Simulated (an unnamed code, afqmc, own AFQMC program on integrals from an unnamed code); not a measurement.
# How long does CCSD(T) take for C4H8O2?

C4H8O2 has 14 atoms, and is taken here as neutral and with spin multiplicity 1. A run at the CCSD(T)/def2-TZVPP level (298 basis functions) took 10 s in the unnamed code, on one NVIDIA H100 GPU and 1 thread of an AMD EPYC 7R13 (Zen 3).

Neighbour distances: C–O 1.21 to 1.40 Å, C–C 1.51 to 1.53 Å, C–H 1.10 to 1.11 Å. Single points, computed with the unnamed code. Each run used one NVIDIA H100 GPU and 1 thread of an AMD EPYC 7R13 (Zen 3).

| Method | Basis | Energy (hartree) | Correlation energy (hartree) | Wall time | Notes |
| --- | --- | --- | --- | --- | --- |
| PBE | def2-TZVP (234 functions) | −307.41419 | – | 4.7 s | unrestricted |
| r²SCAN | def2-TZVP (234 functions) | −307.61470 | – | 5.5 s | unrestricted |
| HF | def2-SVP (124 functions) | −305.60294 | – | 3.7 s | unrestricted |
| B3LYP | def2-TZVP (234 functions) | −307.79485 | – | 4.5 s | unrestricted |
| PBE0 | def2-TZVP (234 functions) | −307.43312 | – | 8.0 s | unrestricted |
| ωB97M-V | def2-TZVP (234 functions) | −307.66004 | – | 9.5 s | unrestricted |
| B2PLYP | def2-TZVP (234 functions) | −307.53594 | – | 8.5 s | 6 frozen orbitals; unrestricted |
| MP2 | def2-QZVPP (582 functions) | −307.19348 | −1.22073 | 8.0 s | 6 frozen orbitals |
| CCSD(T) | def2-TZVPP (298 functions) | −307.18702 | −1.22849 | 10 s | 6 frozen orbitals |

No ratio to PBE/def2-TZVP is drawn for the higher levels, because of different settings or searches for a lower state. A busy host probably lengthened the runs of PBE0/def2-TZVP and B2PLYP/def2-TZVP.

The geometry is the same as above. Single point, run with afqmc (an in-house AFQMC program). Settings: def2-SVP (124 functions); 36 correlated electrons; integrals made beforehand. AFQMC/CISD (phaseless, with the CISD trial state; statistical error 0.58 millihartree) result: energy −306.60567 hartree.

The CCSD(T)/def2-TZVPP run was launched with `dft run in.yaml --threads 1 --pin off --events-out ev --progress --plain --max-ram 16896MiB --backend cuda --devices 0, --max-vram 18GiB`.

Times are wall-clock times, each measured once on a shared host, where other jobs can slow it. Other jobs may have used the GPU too. The unnamed code was a development build of December 2026, and later builds may differ in speed. Unless noted, its times include a search for a lower state from other starts. The results hold for the settings shown, and need not be converged.
